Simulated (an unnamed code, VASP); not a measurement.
# Cs3LiH4: PBEsol and r²SCAN

The system is a crystal of composition Cs3LiH4. A relaxation of cell and atoms at the r²SCAN+rVV10 level (8 atoms, 4×4×4 k mesh) needed 42 min in VASP, with 1 MPI rank on an Intel Xeon.

Starting cell: 8 atoms, space group Pm-3m, edges of 6.000 Å, angles of 90°, 27.00 Å³ per atom. Relaxation of cell and atoms, computed with VASP 6.6.1. Settings: plane waves to 830 eV with PAW (Cs_sv, H, Li_sv); a 4×4×4 k mesh; no spin polarisation. r²SCAN+rVV10 took 42 min with 1 MPI rank on an Intel Xeon. Result: relaxed volume 27.95 Å³/atom, gap 0.75 eV.

The time of r²SCAN+rVV10 includes a first relaxation with PBE, which took 2.9 min.

Starting cell: 8 atoms, space group P1, edges of 6.054, 5.983 and 6.002 Å, angles of 91°, 89.7° and 89.1°, 27.17 Å³ per atom. Relaxation of cell and atoms, computed with the unnamed code. Further output: fields on a grid. Settings: plane waves to 420 eV with PAW; a 4×4×4 k mesh; no spin polarisation; PBEsol. Result: relaxed volume 27.46 Å³/atom, gap 2.08 eV.

Each step of the r²SCAN+rVV10 run was launched with `mpirun -np 1 vasp_std > vasp.out`.

Each time is the wall time of a single run on a shared host, where other jobs can slow it. The unnamed code was a development build of December 2026. Gaps are read on the k mesh, which can miss the band edges. Results belong to these settings; their convergence is not shown here.
